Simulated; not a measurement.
# What HF and r²SCAN cost for B2SiHCl

B2SiHCl (SMILES B=B[Si]Cl) has 5 atoms, and is taken here as neutral and with spin multiplicity 3, which need not be its ground state. A run at the r²SCAN-D4/def2-SVP level (69 basis functions) finished in 4.8 s, on 1 thread of an Intel Xeon Platinum 8488C (Sapphire Rapids).

Neighbour distances: Si–Cl 2.09 Å, B–Si 1.86 Å, B–B 1.47 Å, B–H 1.16 Å. Single points, computed with an electronic-structure code. Settings: unrestricted. Each one ran with 1 thread of an Intel Xeon Platinum 8488C (Sapphire Rapids).

| Method | Basis | Energy (hartree) | Wall time | Notes |
| --- | --- | --- | --- | --- |
| r²SCAN-D4 | def2-SVP (69 functions) | −799.49069 | 4.8 s | no search from other starts |
| HF | STO-3G (29 functions) | −789.35436 | 1.2 s |  |

No cost ratio is given, since the runs differ in settings. ⟨S²⟩ of the unrestricted determinant reaches 2.46, against 2.00 for a pure spin state.

The r²SCAN-D4/def2-SVP run was launched with `dft run input.yaml --threads 1 --pin off --max-ram 2610MiB --events-out events.jsonl --progress --plain --runs-dir runs`.

Times are wall-clock times, each measured once on a shared host, where other jobs can slow it. The times of the program are those of a development build of December 2026. Unless noted, its times include a search for a lower state from other starts. Results belong to these settings; their convergence is not shown here.
